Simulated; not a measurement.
# The cost of calculations on C6H6Se

C6H6Se (SMILES C=Cc1ccc[se]1) has 13 atoms, and is taken here as neutral and with spin multiplicity 1. A run at the CCSD(T)/def2-SVP level (146 basis functions) took 27 s, on 4 threads of an Intel Xeon Platinum 8175M (Skylake).

Neighbour distances: C–Se 1.87 to 1.90 Å, C–C 1.35 to 1.45 Å, C–H 1.10 to 1.11 Å. Single points, run with an electronic-structure code. Each one ran with 4 threads of an Intel Xeon Platinum 8175M (Skylake).

| Method | Basis | Energy (hartree) | Correlation energy (hartree) | Wall time | Notes |
| --- | --- | --- | --- | --- | --- |
| MP2 | def2-TZVPP (318 functions) | −2631.81169 | −1.23566 | 13 s | 15 frozen orbitals |
| CCSD(T) | def2-SVP (146 functions) | −2631.13879 | −1.11386 | 27 s | 15 frozen orbitals |

No ratio is drawn from the two times, since the runs differ in settings.

Another geometry was used too. Neighbour distances: C–Se 1.85 to 1.88 Å, C–C 1.33 to 1.44 Å, C–H 1.08 Å. Single point, run with an electronic-structure code. Settings: def2-SVP (146 functions); no search from other starts. r²SCAN-D4 took 1.8 s on 4 threads of an Intel Xeon Platinum 8175M (Skylake). Result: energy −2633.15719 hartree.

The CCSD(T)/def2-SVP run was launched with `dft run input.yaml --threads 4 --pin off --max-ram 7830MiB --events-out events.jsonl --progress --plain --runs-dir runs`.

Each time is the wall time of a single run on a host shared with other jobs, which makes it rough. The program was a development build of December 2026, and later builds may differ in speed. Unless noted, its times include a search for a lower state from other starts. The results hold for the settings shown, and need not be converged.
